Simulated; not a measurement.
# How long does CCSD(T) take for Si2H3SO?

Si2H3SO has 7 atoms, and is taken here with a charge of +1 and with spin multiplicity 1. A run at the CCSD(T)/def2-TZVPP level (199 basis functions) took 45 s, on 2 threads of an Arm Neoverse V2. Every run below took under a minute.

Neighbour distances include: Si–S 2.18 to 2.69 Å, Si–Si 2.35 Å, S–O 1.73 Å, Si–O 1.61 Å. Single points, run with an electronic-structure code. Settings: def2-TZVPP (199 functions). Hardware for each run: 2 threads of an Arm Neoverse V2.
- PBE-D4: 2.2 s; energy −1053.43413 hartree
- r²SCAN-D4: 4.8 s; energy −1053.85223 hartree
- B3LYP-D4: 2.6 s; energy −1054.03694 hartree
- PBE0-D4: 2.8 s; energy −1053.51183 hartree, HOMO–LUMO gap 3.76 eV
- ωB97M-V: 9.0 s; energy −1053.88849 hartree
- CCSD(T) (16 frozen orbitals): 45 s; energy −1052.47328 hartree, correlation energy −0.68038 hartree

On like hardware and at like settings, r²SCAN-D4 took about 2.2 times as long as PBE-D4, ωB97M-V about 4.2 times and CCSD(T) about 21 times.

The CCSD(T) run was launched with `dft run in.yaml --threads 2 --pin off --events-out ev --progress --plain --max-ram 4352MiB`.

Times are wall-clock times, each measured once on a host shared with other jobs, which makes it rough. The program was a development build of December 2026, and later builds may differ in speed. Unless noted, its times include a search for a lower state from other starts. The results hold for the settings shown, and need not be converged.
